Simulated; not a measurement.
# CH5AgFNSi at 4 levels of theory: results, times and hardware

CH5AgFNSi (SMILES N[SiH](F)[CH2][Ag]) has 10 atoms, and is taken here as neutral and with spin multiplicity 1. A run at the CCSD(T)/def2-SVP level (116 basis functions) took 26 s, on 2 threads of an Arm Neoverse V2. Every run below took under a minute.

Neighbour distances include: Ag–C 2.12 Å, Si–F 1.65 Å, Si–N 1.72 Å, Si–C 1.85 Å. Single points, computed with an electronic-structure code. Settings: core potential. Hardware for each run: 2 threads of an Arm Neoverse V2.

| Method | Basis | Energy (hartree) | Correlation energy (hartree) | HOMO–LUMO gap (eV) | Dipole (D) | Wall time | Notes |
| --- | --- | --- | --- | --- | --- | --- | --- |
| PBE0 | def2-TZVPD (242 functions) | −632.04803 | – | 4.33 | 3.48 | 9.6 s | also forces |
| MP2 | def2-TZVPP (261 functions) | −631.35183 | −1.45004 | – | – | 7.5 s | 8 frozen orbitals |
| CCSD(T) | def2-SVP (116 functions) | −630.50517 | −0.98815 | – | – | 26 s | 8 frozen orbitals |

No ratio to PBE0/def2-TZVPD is drawn for MP2/def2-TZVPP or CCSD(T)/def2-SVP, since the runs differ in settings.

Another geometry was used too. Neighbour distances include: Ag–C 2.16 Å, Si–F 1.62 Å, Si–N 1.72 Å, Si–C 1.90 Å. Single point, computed with an electronic-structure code. Settings: def2-SVP (116 functions); no search from other starts; core potential. r²SCAN-D4 took 2.7 s on 2 threads of an Arm Neoverse V2. Result: energy −631.91835 hartree.

The CCSD(T)/def2-SVP run was launched with `dft run input.yaml --threads 2 --pin off --max-ram 4350MiB --events-out events.jsonl --progress --plain --runs-dir runs`.

Times are wall-clock times, each measured once on a shared host, where other jobs can slow it. The times of the program are those of a development build of December 2026. Unless noted, its times include a search for a lower state from other starts. Results belong to these settings; their convergence is not shown here.
